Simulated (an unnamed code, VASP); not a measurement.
# What PBE cost for Cs2As3

The system is a crystal of composition Cs2As3.

Starting cell: 10 atoms, space group Fmmm, edges of 9.497, 9.262 and 7.181 Å, angles of 69.2°, 65.8° and 45°, 40.52 Å³ per atom. Relaxations of cell and atoms, run with the unnamed code. Settings: no spin polarisation.
- PBE (plane waves to 420 eV with PAW; 6×6×6 mesh): 8.7 min on 1 thread of an Arm Neoverse V2; relaxed volume 41.96 Å³/atom, gap 0.48 eV
- PBEsol (plane waves to 420 eV with PAW; 4×4×4 mesh; also fields on a grid): 1.8 min on 4 threads of an AMD EPYC (Zen 3); relaxed volume 38.64 Å³/atom, gap 0.39 eV
- r²SCAN (plane waves to 500 eV with PAW; 6×6×6 mesh): 2.6 min on 4 threads of an Arm Neoverse V1; relaxed volume 40.50 Å³/atom, gap 0.72 eV

No ratio to PBE is drawn for r²SCAN, since the runs differ in hardware and settings.

Another cell: 10 atoms, space group Fmmm, edges of 6.855, 6.855 and 8.926 Å, angles of 69°, 69° and 93.9°, 35.64 Å³ per atom. Single point with forces and stress, run with VASP 6.6.1. Settings: plane waves to 400 eV with PAW (As, Cs_sv); a 2×2×1 k mesh; no spin polarisation; symmetry off; PBE0 (PRECFOCK = Fast). Result: gap 1.89 eV, pressure 5.4 GPa, largest force 1.794 eV/Å.

The forces show that the atoms are well away from equilibrium. PBE0 includes a first step with PBE.

Each step of the PBE0 run was launched with `mpirun -np 1 vasp_std > vasp.out`.

Each time is the wall time of a single run on a host shared with other jobs, which makes it rough. The unnamed code was a development build of December 2026, and later builds may differ in speed. Gaps are read on the k mesh, which can miss the band edges. The 2×2×1 mesh is coarse. Results belong to these settings; their convergence is not shown here.
